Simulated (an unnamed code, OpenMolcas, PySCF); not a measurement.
# What PBE and CCSD(T) cost for GeSiH4F

GeSiH4F has 7 atoms, and is taken here with a charge of −1 and with spin multiplicity 1. A run at the CCSD(T)/def2-SVPD level (117 basis functions) finished in 10 min in OpenMolcas, on 1 thread of an Arm Neoverse V2.

Neighbour distances: Ge–Si 2.39 Å, Si–F 1.61 Å, Ge–H 1.54 Å, Si–H 1.49 Å. Single points, run with OpenMolcas 26.06. Settings: def2-SVPD (117 functions). Each one ran with 1 thread of an Arm Neoverse V2.

| Method | Energy (hartree) | Correlation energy (hartree) | HOMO–LUMO gap (eV) | Wall time | Notes |
| --- | --- | --- | --- | --- | --- |
| PBE | −2467.79004 | – | 1.84 | 54 s |  |
| SVWN5 | −2463.39166 | – | 1.83 | 41 s |  |
| M06-L | −2468.27843 | – | 2.53 | 73 s |  |
| r²SCAN | −2468.28144 | – | 2.46 | 77 s |  |
| HF | −2465.65030 | – | 6.67 | 19 s |  |
| B3LYP | −2468.42920 | – | 2.86 | 47 s |  |
| M06-2X | −2468.29873 | – | 4.39 | 77 s |  |
| PBE0 | −2467.87529 | – | 3.22 | 49 s |  |
| B2PLYP | −2467.77633 | – | – | 48 s | 15 frozen orbitals |
| MP2 | −2466.20126 | −0.55096 | – | 19 s | 15 frozen orbitals |
| CCSD(T) | −2466.24813 | −0.59784 | – | 10 min | 15 frozen orbitals; Cholesky decomposition |

At the same numerical settings on the same kind of machine, PBE0 took about as long as PBE, B2PLYP about 0.90 times as long and MP2 about 0.35 times as long. A ratio under one can come from fewer iterations or a quieter host. No ratio to PBE is drawn for CCSD(T), since the runs differ in settings. The highest filled level lies above zero in at least one run, where the extra charge is then held only by the finite basis.

The geometry is the same as above. Single points, computed with PySCF 2.14.0. Settings: def2-SVPD (117 functions).

| Method | Energy (hartree) | Correlation energy (hartree) | HOMO–LUMO gap (eV) | Hardware | Notes |
| --- | --- | --- | --- | --- | --- |
| PBE | −2467.79004 | – | 1.84 | 1 thread, Intel Xeon at 2.7 GHz |  |
| r²SCAN | −2468.28154 | – | 2.46 | 1 thread, Intel Xeon at 2.7 GHz |  |
| PBE0 | −2467.87530 | – | 3.22 | 1 thread, Intel Xeon at 2.7 GHz |  |
| B2PLYP | −2467.77633 | – | – | 1 thread, Intel Xeon at 2.5 GHz (Skylake/Cascade Lake) | 15 frozen orbitals |
| CCSD(T) | −2466.24813 | −0.59784 | – | 1 thread, Intel Xeon at 2.7 GHz | 15 frozen orbitals |

The highest filled level lies above zero in at least one run, where the extra charge is then held only by the finite basis.

The geometry is the same as above. Single points, run with the unnamed code. Settings: def2-SVPD (117 functions). Hardware for each run: 1 thread of an Arm Neoverse N1.

| Method | Energy (hartree) | Correlation energy (hartree) | HOMO–LUMO gap (eV) | Notes |
| --- | --- | --- | --- | --- |
| PBE | −2467.79004 | – | 1.84 |  |
| r²SCAN | −2468.28155 | – | 2.46 |  |
| HF | −2465.65030 | – | 6.67 |  |
| PBE0 | −2467.87530 | – | 3.22 |  |
| MP2 | −2466.20126 | −0.55096 | – | 15 frozen orbitals |
| CCSD(T) | −2466.24813 | −0.59784 | – | 15 frozen orbitals |

The highest filled level lies above zero in at least one run, where the extra charge is then held only by the finite basis. MP2 gives 92 % of the correlation energy of CCSD(T).

The CCSD(T) (OpenMolcas) run was launched with `pymolcas job.inp > job.log`.

Times are wall-clock times, each measured once on a host shared with other jobs, which makes it rough. The results hold for the settings shown, and need not be converged.
